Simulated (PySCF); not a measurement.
# C2H6InNS: results and run times by method

C2H6InNS (SMILES [InH2][CH]1NCS1) has 11 atoms, and is taken here as neutral and with spin multiplicity 1. A run at the MP2/def2-SVP level (116 basis functions) finished in 39 s in PySCF, on 1 thread of an Intel Xeon at 2.7 GHz. Every run below took under five minutes.

Neighbour distances include: In–C 2.27 Å, C–S 1.83 to 1.84 Å, C–N 1.45 to 1.46 Å, In–H 1.74 to 1.76 Å. Single points with forces, run with PySCF 2.14.0. Each one ran with 1 thread of an Intel Xeon at 2.7 GHz.

| Method | Basis | Energy (hartree) | Correlation energy (hartree) | HOMO–LUMO gap (eV) | Dipole (D) | Wall time | Notes |
| --- | --- | --- | --- | --- | --- | --- | --- |
| PBE | STO-3G (57 functions) | −6210.50714 | – | 2.20 | 1.26 | 35 s |  |
| HF | def2-SVP (116 functions) | −720.07645 | – | 9.21 | 1.68 | 20 s | core potential |
| PBE0 | def2-SVP (116 functions) | −722.27482 | – | 4.07 | 1.85 | 67 s | core potential |
| ωB97X | def2-SVP (116 functions) | −722.57196 | – | 8.05 | 1.72 | 1.9 min | core potential |
| MP2 | def2-SVP (116 functions) | −720.74193 | −0.66549 | – | – | 39 s | 12 frozen orbitals; core potential |

With matching settings and hardware, MP2/def2-SVP took about 0.58 times as long as PBE0/def2-SVP. A ratio under one can come from fewer iterations or a quieter host.

The MP2/def2-SVP run was launched with `OMP_NUM_THREADS=1 python calc.py`.

Times are wall-clock times, each measured once on a shared host, where other jobs can slow it. The results hold for the settings shown, and need not be converged.
